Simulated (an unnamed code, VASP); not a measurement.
# What HSE06 cost for Mg5Zn3O8

The system is a periodic cell of composition Mg5Zn3O8. A run at the HSE06 level (192 atoms, 1×1×1 k mesh) finished in 3.7 min in the unnamed code, on one NVIDIA GB300 GPU and 8 threads of an Arm Neoverse V2.

Cell: 192 atoms, space group P1, edges of 13.045, 16.973 and 10.272 Å, angles of 90°, 11.85 Å³ per atom. Single point with forces, populations and analysis of states, run with the unnamed code. Settings: plane waves to 420 eV with PAW; a 1×1×1 k mesh; no spin polarisation. HSE06 took 3.7 min on one NVIDIA GB300 GPU and 8 threads of an Arm Neoverse V2. Result: gap 3.96 eV, largest force 0.182 eV/Å.

The cell is the same as above. Single point with forces and stress, run with VASP 6.6.1. Settings: plane waves to 520 eV with PAW (Mg, O, Zn); a 1×1×1 shifted k mesh; no spin polarisation. PBEsol result: gap 3.46 eV, pressure 0.1 GPa, largest force 0.079 eV/Å.

The HSE06 run was launched with `dft run in.yaml --threads 8 --pin off --max-ram 118750MiB --runs-dir r --events-out ev --progress --plain --backend cuda --devices 0,`.

Each time is the wall time of a single run on a host shared with other jobs, which makes it rough. Other jobs may have used the GPU too. The times of the unnamed code are those of a development build of December 2026. Gaps are read on the k mesh, which can miss the band edges. Results belong to these settings; their convergence is not shown here.
